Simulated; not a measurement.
# CoH12O6: results and run times by method

CoH12O6 has 19 atoms, and is taken here with a charge of +1 and with spin multiplicity 3, which need not be its ground state. A run at the PBE0-D4/def2-TZVP level (303 basis functions) took 14 s, on 4 threads of an Intel Xeon 6975P-C (Granite Rapids). Every run below took under a minute.

Neighbour distances: Co–O 2.08 to 2.09 Å, O–H 0.97 Å. Single points, run with an electronic-structure code. Settings: def2-TZVP (303 functions); unrestricted; no search from other starts. Each one ran with 4 threads of an Intel Xeon 6975P-C (Granite Rapids).
- PBE-D4 (started from an earlier run): 5.5 s; energy −1840.68907 hartree
- r²SCAN-D4 (started from an earlier run): 8.0 s; energy −1841.17965 hartree
- PBE0-D4: 14 s; energy −1840.69683 hartree

No ratio to PBE-D4 is drawn for r²SCAN-D4 or PBE0-D4, because of different settings or a start from an earlier run.

The PBE0-D4 run was launched with `dft run in.yaml --threads 4 --pin off --events-out ev --progress --plain --max-ram 9574MiB`.

Each time is the wall time of a single run on a shared host, where other jobs can slow it. The program was a development build of December 2026, and later builds may differ in speed. The results hold for the settings shown, and need not be converged.
